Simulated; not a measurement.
# Timings for C33O2: PBE and r²SCAN

The system is a slab of composition C33O2. A relaxation of the atoms at the r²SCAN-D3(BJ) level (35 atoms, 1×1×1 k mesh) needed 1.8 min, on 2 threads of an Intel Xeon 6975P-C (Granite Rapids). Every run below took under five minutes.

Starting cell: 35 atoms, edges of 9.864, 9.864 and 11.000 Å, angles of 90°, 90° and 120°. Relaxation of the atoms, computed with an electronic-structure code. Settings: plane waves to 420 eV with PAW; a 2×2×1 k mesh; no spin polarisation. PBE-D3(BJ) took 2.5 min on 2 threads of an Arm Neoverse V1. Result: gap 1.96 eV.

Starting cell: 35 atoms, edges of 9.864, 9.864 and 11.000 Å, angles of 90°, 90° and 120°. Its atoms' positions may differ from those above. Relaxation of the atoms, computed with an electronic-structure code. Settings: plane waves to 500 eV with PAW; a 1×1×1 k mesh; no spin polarisation. r²SCAN-D3(BJ) took 1.8 min on 2 threads of an Intel Xeon 6975P-C (Granite Rapids). Result: gap 4.30 eV.

The r²SCAN-D3(BJ) run was launched with `dft run input.yaml --threads 2 --pin off --max-ram 5120MiB --backend cpu --events-out ev --progress --plain --runs-dir out`.

Times are wall-clock times, each measured once on a host shared with other jobs, which makes it rough. The program was a development build of December 2026, and later builds may differ in speed. Gaps lie between the cell's highest filled and lowest empty level on the k mesh. The 1×1×1 mesh is coarse, and a denser one would cost more. The results hold for the settings shown, and need not be converged.
